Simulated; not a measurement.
# Hg2S: results and run times by method

The system is a crystal of composition Hg2S. A relaxation of cell and atoms at the r²SCAN level (6 atoms, 4×4×4 k mesh) finished in 2.4 min, on 1 thread of an Arm Neoverse N1. Every run below took under five minutes.

Starting cell: 6 atoms, space group Pn-3m, edges of 5.203 Å, angles of 90°, 23.48 Å³ per atom. Relaxation of cell and atoms, run with an electronic-structure code. Settings: plane waves to 500 eV with PAW; a 4×4×4 k mesh; no spin polarisation. r²SCAN took 2.4 min on 1 thread of an Arm Neoverse N1. Result: relaxed volume 37.12 Å³/atom, no gap.

Starting cell: 6 atoms, space group Pn-3m, edges of 5.163 Å, angles of 90°, 22.93 Å³ per atom. Relaxation of cell and atoms, computed with an electronic-structure code. Settings: plane waves to 420 eV with PAW; a 4×4×4 k mesh; no spin polarisation. PBEsol took 52 s on 1 thread of an Arm Neoverse V1. Result: relaxed volume 34.67 Å³/atom, no gap.

The r²SCAN run was launched with `dft run input.yaml --threads 1 --pin off --max-ram 2560MiB --backend cpu --events-out ev --progress --plain --runs-dir out`.

Times are wall-clock times, each measured once on a host shared with other jobs, which makes it rough. The program was a development build of December 2026, and later builds may differ in speed. The results hold for the settings shown, and need not be converged.
